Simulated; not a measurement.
Nb3P at 2 levels of theory: results, times and hardware

The system is a crystal of composition Nb3P. A relaxation of cell and atoms at the r²SCAN level (4 atoms, 6×6×4 k mesh) finished in 44 s, on 1 thread of an Arm Neoverse V1.

Starting cell: 4 atoms, space group P6/mmm, edges of 4.212, 4.212 and 4.445 Å, angles of 90°, 90° and 120°, 17.07 Å³ per atom. Relaxations of cell and atoms, computed with an electronic-structure code. Settings: a 6×6×4 k mesh; no spin polarisation. Each run used 1 thread of an Arm Neoverse V1.

Method  Basis        Relaxed volume (Å³/atom)  Gap (eV)  Wall time
PBE     PAW, 420 eV  20.55                     none      15 s
r²SCAN  PAW, 500 eV  20.38                     none      44 s

No ratio is drawn from the two times, since the runs differ in settings.

The r²SCAN run was launched with:
    dft run input.yaml --threads 1 --pin off --max-ram 3072MiB --backend cpu --events-out ev --progress --plain --runs-dir out

Each time is the wall time of a single run on a shared host, where other jobs can slow it. The times of the program are those of a development build of December 2026. Results belong to these settings; their convergence is not shown here.
